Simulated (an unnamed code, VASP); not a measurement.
# What HSE06 cost for Si46C48

The system is a supercell of composition Si46C48 with a charge of −1 per cell. A run at the HSE06 level (94 atoms, 1×1×1 shifted k mesh) needed 31 s in the unnamed code, on one NVIDIA GB200 GPU and 8 threads of an Arm Neoverse V2.

Cell: 94 atoms, edges of 9.234, 10.663 and 10.076 Å, angles of 90°, 10.55 Å³ per atom. Single point with forces, populations and analysis of states, run with the unnamed code. Settings: plane waves to 420 eV with PAW; a 1×1×1 shifted k mesh; spin-polarised; symmetry off; total moment held. HSE06 took 31 s on one NVIDIA GB200 GPU and 8 threads of an Arm Neoverse V2. Result: largest force 1.102 eV/Å.

At one k point in this cell, the results of HSE06 may be off. The forces show that the atoms are well away from equilibrium.

Cell: 94 atoms, edges of 9.234, 10.663 and 10.076 Å, angles of 90°, 10.55 Å³ per atom. Its atoms' positions may differ from those above. Single point with forces, stress and populations, computed with VASP 6.6.1. Settings: plane waves to 520 eV with PAW (C, Si); a 1×1×1 shifted k mesh; spin-polarised; symmetry off; PBEsol. Result: largest force 0.144 eV/Å, net moment 5.00 μB.

The HSE06 run was launched with `dft run in.yaml --threads 8 --pin off --max-ram 118750MiB --runs-dir r --events-out ev --progress --plain --backend cuda --devices 0, --max-vram 170GiB`.

Each time is the wall time of a single run on a host shared with other jobs, which makes it rough. Other jobs may have used the GPU too. The times of the unnamed code are those of a development build of December 2026. With spin, its times can include a search for a lower state. Some runs may not have reached the lowest state. The results hold for the settings shown, and need not be converged.
